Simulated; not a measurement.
Pd2H3: results and run times by method

Pd2H3 has 5 atoms, and is taken here as neutral and with spin multiplicity 4, which need not be its ground state. A run at the CCSD(T)/def2-TZVP level (98 basis functions) needed 26 s, on 4 threads of an Intel Xeon 6975P-C (Granite Rapids), building on an earlier run.

Neighbour distances: Pd–Pd 2.76 Å, Pd–H 1.64 to 2.01 Å. Single points, run with an electronic-structure code. Settings: def2-TZVP (98 functions); unrestricted; no search from other starts; core potential; started from an earlier run. Hardware for each run: 4 threads of an Intel Xeon 6975P-C (Granite Rapids).

Method      Energy (hartree)  Correlation energy (hartree)  Wall time  Notes
PBE-D4      −257.54941        –                             1.8 s
r²SCAN-D4   −257.59709        –                             3.3 s
HF          −255.75976        –                             1.0 s
B3LYP-D4    −257.61717        –                             2.2 s
r²SCAN0-D4  −257.50285        –                             3.9 s
ωB97M-V     −257.33080        –                             9.5 s
PBE-QIDH    −257.22096        –                             2.2 s      no frozen orbitals
RPA@PBE     −257.04163        −1.38955                      1.8 s      no frozen orbitals
CCSD(T)     −256.69923        −0.93947                      26 s       no frozen orbitals

No ratio to PBE-D4 is drawn for the higher levels, because of different settings or a start from an earlier run.

The CCSD(T) run was launched with:
    dft run in.yaml --threads 4 --pin off --events-out ev --progress --plain --max-ram 3916MiB

Each time is the wall time of a single run on a shared host, where other jobs can slow it. The times of the program are those of a development build of December 2026. Results belong to these settings; their convergence is not shown here.
